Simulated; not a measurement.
# The cost of calculations on CH3Al2FGe

CH3Al2FGe has 8 atoms, and is taken here as neutral and with spin multiplicity 1. A run at the r²SCAN-D4/def2-SVP level (111 basis functions) needed 1.8 s, on 2 threads of an Arm Neoverse V2. Every run below took under ten seconds.

Neighbour distances include: Ge–C 1.83 Å, Al–Al 2.53 Å, Al–F 1.67 Å, Al–C 2.05 to 2.31 Å. Single points, run with an electronic-structure code. Hardware for each run: 2 threads of an Arm Neoverse V2.
- r²SCAN-D4 (def2-SVP, 111 functions; no search from other starts): 1.8 s; energy −2700.97225 hartree
- HF (STO-3G, 49 functions): 0.26 s; energy −2666.84685 hartree

No cost ratio is given, since the runs differ in settings.

The r²SCAN-D4/def2-SVP run was launched with `dft run input.yaml --threads 2 --pin off --max-ram 4350MiB --events-out events.jsonl --progress --plain --runs-dir runs`.

Each time is the wall time of a single run on a host shared with other jobs, which makes it rough. The program was a development build of December 2026, and later builds may differ in speed. Unless noted, its times include a search for a lower state from other starts. Results belong to these settings; their convergence is not shown here.
